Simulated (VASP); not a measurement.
# RuSe2: results and run times by method

The system is a crystal of composition RuSe2. A run at the r²SCAN+U level (3 atoms, 6×6×6 k mesh) needed 11 min in VASP, with 1 MPI rank on an Intel Xeon Platinum 8375C (Ice Lake).

Cell: 3 atoms, space group R-3m, edges of 6.182 Å, angles of 36°, 24.33 Å³ per atom. Single points with forces, stress and populations, run with VASP 6.6.1. Settings: a 6×6×6 k mesh; spin-polarised.
- PBE+U (plane waves to 500 eV with PAW (Ru_pv, Se); U = 5 eV on Ru): 5.3 min with 1 MPI rank on an AMD EPYC 7R13 (Zen 3); no gap, pressure −2.9 GPa, largest force 0.341 eV/Å, net moment 2.00 μB
- PBEsol+U (plane waves to 520 eV with PAW (Ru_pv, Se); U = 5 eV on Ru): 3.6 min with 1 MPI rank on an Intel Xeon Platinum 8375C (Ice Lake); no gap, pressure −13.5 GPa, largest force 1.189 eV/Å, net moment 0.00 μB
- r²SCAN+U (plane waves to 550 eV with PAW (Ru_pv, Se); U = 4 eV on Ru): 11 min with 1 MPI rank on an Intel Xeon Platinum 8375C (Ice Lake); gap 0.11 eV, pressure −4.4 GPa, largest force 0.510 eV/Å, net moment 2.00 μB

No ratio to PBE+U is drawn for r²SCAN+U, since the runs differ in hardware and settings. The time of r²SCAN+U includes a first step with PBE, which took 3.9 min. A busy host probably lengthened the run of PBE+U.

Each step of the r²SCAN+U run was launched with `mpirun -np 1 vasp_std > vasp.out`.

Each time is the wall time of a single run on a shared host, where other jobs can slow it. Gaps are read on the k mesh, which can miss the band edges. The results hold for the settings shown, and need not be converged.
